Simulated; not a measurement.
# Ti3RuAl4: results and run times by method

The system is a crystal of composition Ti3RuAl4. A relaxation of cell and atoms at the r²SCAN level (8 atoms, 10×10×10 k mesh) took 12 min, on 1 thread of an Intel Xeon at 2.5 GHz (Skylake/Cascade Lake).

Starting cell: 8 atoms, space group I4/mmm, edges of 5.706, 5.706 and 5.539 Å, angles of 121°, 121° and 90°, 15.44 Å³ per atom. Relaxation of cell and atoms, run with an electronic-structure code. Settings: plane waves to 500 eV with PAW; a 10×10×10 k mesh; no spin polarisation. r²SCAN took 12 min on 1 thread of an Intel Xeon at 2.5 GHz (Skylake/Cascade Lake). Result: relaxed volume 15.33 Å³/atom, no gap.

Starting cell: 8 atoms, space group I4/mmm, edges of 5.735, 5.735 and 5.564 Å, angles of 121°, 121° and 90°, 15.66 Å³ per atom. Relaxation of cell and atoms, run with an electronic-structure code. Settings: plane waves to 420 eV with PAW; a 10×10×10 k mesh; no spin polarisation. PBE took 5.8 min on 1 thread of an Intel Xeon Platinum 8488C (Sapphire Rapids). Result: relaxed volume 15.55 Å³/atom, no gap.

The r²SCAN run was launched with `dft run input.yaml --threads 1 --pin off --max-ram 2560MiB --backend cpu --events-out ev --progress --plain --runs-dir out`.

Times are wall-clock times, each measured once on a shared host, where other jobs can slow it. The program was a development build of December 2026, and later builds may differ in speed. Results belong to these settings; their convergence is not shown here.
